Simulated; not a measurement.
# How long does PBE0 take for Ge19H28?

Ge19H28 has 47 atoms, and is taken here as neutral and with spin multiplicity 3, which need not be its ground state. A run at the PBE0-D4/def2-TZVP level (1080 basis functions) finished in 57 s, on one NVIDIA H100 GPU and 11 threads of an AMD EPYC 7R13 (Zen 3). Every run below took under a minute.

Neighbour distances: Ge–Ge 2.45 Å, Ge–H 1.55 to 1.56 Å. Single points, computed with an electronic-structure code. Settings: def2-TZVP (1080 functions); unrestricted; no search from other starts; density fitting. Each run used one NVIDIA H100 GPU and 11 threads of an AMD EPYC 7R13 (Zen 3).

| Method | Energy (hartree) | Wall time | Notes |
| --- | --- | --- | --- |
| PBE-D4 | −39474.25692 | 21 s | started from an earlier run |
| PBE0-D4 | −39475.29309 | 57 s |  |

No ratio is drawn from the two times, since the runs differ in settings.

The PBE0-D4 run was launched with `dft run in.yaml --threads 11 --pin off --events-out ev --progress --plain --max-ram 110592MiB --backend cuda --devices 0, --max-vram 75GiB`.

Times are wall-clock times, each measured once on a shared host, where other jobs can slow it. The times of the program are those of a development build of December 2026. The results hold for the settings shown, and need not be converged.
